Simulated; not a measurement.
# What HF and r²SCAN cost for Si2NH2Cl2

Si2NH2Cl2 (SMILES [SiH2]N=[Si](Cl)Cl) has 7 atoms, and is taken here as neutral and with spin multiplicity 2. A run at the r²SCAN-D4/def2-SVP level (96 basis functions) finished in 4.8 s, on 2 threads of an Arm Neoverse V2.

Neighbour distances: Si–Cl 2.03 to 2.04 Å, Si–N 1.62 to 1.68 Å, Si–H 1.46 Å. Single points, computed with an electronic-structure code. Settings: unrestricted. Hardware for each run: 2 threads of an Arm Neoverse V2.

| Method | Basis | Energy (hartree) | Wall time | Notes |
| --- | --- | --- | --- | --- |
| r²SCAN-D4 | def2-SVP (96 functions) | −1554.74644 | 4.8 s | no search from other starts |
| HF | STO-3G (43 functions) | −1535.30265 | 0.99 s |  |

No cost ratio is given, since the runs differ in settings. ⟨S²⟩ of the unrestricted determinant reaches 1.20, against 0.75 for a pure spin state.

The r²SCAN-D4/def2-SVP run was launched with `dft run input.yaml --threads 2 --pin off --max-ram 4350MiB --events-out events.jsonl --progress --plain --runs-dir runs`.

Each time is the wall time of a single run on a shared host, where other jobs can slow it. The program was a development build of December 2026, and later builds may differ in speed. Unless noted, its times include a search for a lower state from other starts. Results belong to these settings; their convergence is not shown here.
